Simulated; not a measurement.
# Timings for C2H2FNO: LDA, CCSD(T) and more

C2H2FNO (SMILES N=C=C(O)F) has 7 atoms, and is taken here as neutral and with spin multiplicity 1. A run at the CCSD(T)/def2-TZVPP level (183 basis functions) needed 75 s, on 2 threads of an Arm Neoverse V1. Every run below took under five minutes.

Neighbour distances include: C–F 1.34 Å, C–O 1.34 Å, C–N 1.23 Å, C–C 1.31 Å. Single points, run with an electronic-structure code. Each one ran with 2 threads of an Arm Neoverse V1.

| Method | Basis | Energy (hartree) | Correlation energy (hartree) | HOMO–LUMO gap (eV) | Dipole (D) | Wall time | Notes |
| --- | --- | --- | --- | --- | --- | --- | --- |
| LDA | def2-TZVPP (183 functions) | −304.98424 | – | 2.95 | – | 1.1 s |  |
| revPBE-D4 | def2-TZVPP (183 functions) | −307.21147 | – | 3.12 | – | 1.7 s |  |
| B97M-V | def2-TZVPP (183 functions) | −307.21632 | – | 3.77 | – | 7.0 s |  |
| r²SCAN-D4 | def2-TZVPP (183 functions) | −307.13359 | – | 3.49 | 0.91 | 4.0 s | also forces |
| HSE06-D4 | def2-TZVPP (183 functions) | −306.94454 | – | 4.69 | – | 2.6 s |  |
| PBE0-D4 | def2-TZVPP (183 functions) | −306.95845 | – | 5.48 | – | 2.3 s |  |
| r²SCANh-D4 | def2-TZVPP (183 functions) | −307.11326 | – | 4.38 | – | 4.2 s |  |
| PBE-QIDH | def2-TZVPP (183 functions) | −306.90218 | – | – | – | 4.8 s | 5 frozen orbitals |
| MP2 | def2-QZVPP (345 functions) | −306.76669 | −1.06065 | – | – | 17 s | 5 frozen orbitals |
| RPA@PBE | def2-TZVPP (183 functions) | −307.13678 | −1.50408 | – | – | 4.5 s | 5 frozen orbitals |
| CCSD(T) | def2-TZVPP (183 functions) | −306.73039 | −1.03771 | – | – | 75 s | 5 frozen orbitals |

On like hardware and at like settings, PBE-QIDH/def2-TZVPP took about 4.3 times as long as LDA/def2-TZVPP, RPA@PBE/def2-TZVPP about 4.1 times and CCSD(T)/def2-TZVPP about 68 times. No ratio to LDA/def2-TZVPP is drawn for r²SCAN-D4/def2-TZVPP or MP2/def2-QZVPP, since the runs differ in settings.

The CCSD(T)/def2-TZVPP run was launched with `dft run in.yaml --threads 2 --pin off --events-out ev --progress --plain --max-ram 4352MiB`.

Each time is the wall time of a single run on a host shared with other jobs, which makes it rough. The times of the program are those of a development build of December 2026. Unless noted, its times include a search for a lower state from other starts. The results hold for the settings shown, and need not be converged.
